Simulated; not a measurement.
# How long does BHLYP take for CH4FOSi?

CH4FOSi (SMILES C[SiH]([O])F) has 8 atoms, and is taken here as neutral and with spin multiplicity 4, which need not be its ground state. A run at the BHLYP-D3(BJ)-ATM/aug-cc-pVTZ level (280 basis functions) needed 10 s, on one NVIDIA H100 GPU and 2 threads of an AMD EPYC 7R13 (Zen 3). Every run below took under a minute.

Neighbour distances include: Si–F 1.59 Å, Si–O 1.65 Å, Si–C 1.85 Å, Si–H 1.48 Å. Single points with forces, run with an electronic-structure code. Settings: unrestricted.
- BHLYP-D3(BJ)-ATM (aug-cc-pVTZ, 280 functions; density fitting; scalar-relativistic): 10 s on one NVIDIA H100 GPU and 2 threads of an AMD EPYC 7R13 (Zen 3); energy −505.50919 hartree, dipole 3.84 D
- ωB97 (STO-3G, 28 functions): 3.1 s on 2 threads of an AMD EPYC 7R13 (Zen 3); energy −498.32378 hartree, dipole 2.01 D

No cost ratio is given, since the runs differ in hardware and settings.

The BHLYP-D3(BJ)-ATM/aug-cc-pVTZ run was launched with `dft run in.yaml --threads 2 --pin off --events-out ev --progress --plain --max-ram 32768MiB --backend cuda --devices 0, --max-vram 18GiB`.

Times are wall-clock times, each measured once on a shared host, where other jobs can slow it. Other jobs may have used the GPU too. The times of the program are those of a development build of December 2026. Unless noted, its times include a search for a lower state from other starts. The results hold for the settings shown, and need not be converged.
